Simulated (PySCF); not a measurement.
# C6H10FO at 2 levels of theory: results, times and hardware

C6H10FO (SMILES C=C[C+](C)C(F)OC) has 18 atoms, and is taken here with a charge of +1 and with spin multiplicity 1. An NMR calculation at the PBE0/pcSseg-1 level (186 basis functions) needed 32 s in PySCF, on 1 thread of an Arm Neoverse V1. Every run below took under a minute.

Neighbour distances: C–F 1.38 Å, C–O 1.36 to 1.43 Å, C–C 1.36 to 1.50 Å, C–H 1.08 to 1.12 Å. NMR calculation with field gradients, run with PySCF 2.14.0 (with in-house routines). Settings: pcSseg-1 (186 functions); density fitting. PBE0 took 32 s on 1 thread of an Arm Neoverse V1. Result: mean C shielding 46.3 ppm, mean H shielding 25.81 ppm, HOMO–LUMO gap 3.65 eV.

Another geometry was used too. Neighbour distances: C–F 1.37 Å, C–O 1.35 to 1.43 Å, C–C 1.37 to 1.51 Å, C–H 1.09 to 1.12 Å. TDDFT calculation with polarisability, run with PySCF 2.14.0 (with in-house routines). Settings: def2-SVPD (246 functions); density fitting; continuum solvent, methanol. CAM-B3LYP (6 singlets) took 53 s on 1 thread of an Intel Xeon Platinum 8488C (Sapphire Rapids). Result: lowest singlet excitation 3.99 eV, HOMO–LUMO gap 6.96 eV.

Times are wall-clock times, each measured once on a shared host, where other jobs can slow it. The results hold for the settings shown, and need not be converged.
